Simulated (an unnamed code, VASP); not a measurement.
# How long does G₀W₀@PBE take for CaCl2?

The system is a crystal of composition CaCl2. A run at the G₀W₀@PBE level (3 atoms, 4×4×4 k mesh) finished in 19 min in the unnamed code, on 2 threads of an Intel Xeon at 2.5 GHz (Skylake/Cascade Lake).

Cell: 3 atoms, space group R-3m, edges of 6.078 Å, angles of 39.5°, 27.25 Å³ per atom. Single points, run with the unnamed code. Settings: no spin polarisation.

| Method | Basis | k mesh | Gap (eV) | Pressure (GPa) | Largest force (eV/Å) | Correlation energy (eV/atom) | Wall time | Hardware | Notes |
| --- | --- | --- | --- | --- | --- | --- | --- | --- | --- |
| PBE | PAW, 420 eV | 6×6×6 | 5.19 | 1.5 | 0.005 | – | 1.5 s | 4 threads, Arm Neoverse N1 | also forces and stress |
| r²SCAN | PAW, 500 eV | 8×8×8 | 5.75 | 0.6 | 0.012 | – | 6.6 s | 2 threads, Arm Neoverse V2 | also forces, stress and bands on a path |
| HSE06 | PAW, 420 eV | 4×4×4 | 6.72 | 1.1 | 0.050 | – | 20 s | 4 threads, Arm Neoverse N1 | also forces, stress and fields on a grid |
| RPA@PBE | norm-conserving potentials, 925 eV | 4×4×4 | – | – | – | −12.942 | 11 min | 1 × NVIDIA H100 + 2 threads, AMD EPYC 7R13 (Zen 3) | response to 223 eV, extrapolated |
| G₀W₀@HSE06 | PAW, 420 eV | 4×4×4 | 8.50 | – | – | – | 10 min | 2 threads, Intel Xeon at 2.5 GHz (Skylake/Cascade Lake) | 307 empty bands; screening to 140 eV; contour deformation |
| G₀W₀@LDA | PAW, 420 eV | 4×4×4 | 7.73 | – | – | – | 5.1 min | 2 threads, Intel Xeon at 2.5 GHz (Skylake/Cascade Lake) | 307 empty bands; screening to 140 eV; contour deformation |
| G₀W₀@PBE | PAW, 420 eV | 4×4×4 | 8.00 | – | – | – | 19 min | 2 threads, Intel Xeon at 2.5 GHz (Skylake/Cascade Lake) | 564 empty bands; screening to 210 eV; contour deformation |

No ratio to PBE is drawn for the higher levels, since the runs differ in hardware or settings. The 8.50 eV of G₀W₀@HSE06 is a quasiparticle gap; its starting point has 6.72 eV.

The cell is the same as above. Single points with forces and stress, run with VASP 6.6.1. Settings: plane waves to 520 eV with PAW (Ca_sv, Cl); no spin polarisation.

| Method | k mesh | Gap (eV) | Pressure (GPa) | Largest force (eV/Å) |
| --- | --- | --- | --- | --- |
| PBE | 4×4×4 | 5.20 | 1.6 | 0.024 |
| r²SCAN | 8×8×8 | 5.77 | 0.8 | 0.017 |
| HSE06 | 4×4×4 | 6.73 | 1.2 | 0.028 |

The gap is 1.53 eV wider with HSE06 than with PBE.

The G₀W₀@PBE run was launched with `dft run input.yaml --threads 2 --pin off --max-ram 3686MiB --backend cpu --events-out ev --progress --plain --runs-dir out`.

Each time is the wall time of a single run on a shared host, where other jobs can slow it. Other jobs may have used the GPU too. The times of the unnamed code are those of a development build of December 2026. Gaps are read on the k mesh, which can miss the band edges. Results belong to these settings; their convergence is not shown here.
